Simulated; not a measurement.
# How long does r²SCAN take for Sn3Bi?

The system is a crystal of composition Sn3Bi. A relaxation of cell and atoms at the r²SCAN level (8 atoms, 6×6×6 k mesh) took 2.9 min, on 1 thread of an Arm Neoverse V2.

Starting cell: 8 atoms, space group Pm-3n, edges of 6.148 Å, angles of 90°, 29.05 Å³ per atom. Relaxations of cell and atoms, run with an electronic-structure code. Settings: a 6×6×6 k mesh; no spin polarisation.

| Method | Basis | Relaxed volume (Å³/atom) | Gap (eV) | Wall time | Hardware |
| --- | --- | --- | --- | --- | --- |
| PBE | PAW, 420 eV | 29.84 | none | 47 s | 1 thread, Intel Xeon 6975P-C (Granite Rapids) |
| r²SCAN | PAW, 500 eV | 29.24 | none | 2.9 min | 1 thread, Arm Neoverse V2 |

No ratio is drawn from the two times, since the runs differ in hardware and settings.

The r²SCAN run was launched with `dft run input.yaml --threads 1 --pin off --max-ram 3072MiB --backend cpu --events-out ev --progress --plain --runs-dir out`.

Times are wall-clock times, each measured once on a host shared with other jobs, which makes it rough. The program was a development build of December 2026, and later builds may differ in speed. Results belong to these settings; their convergence is not shown here.
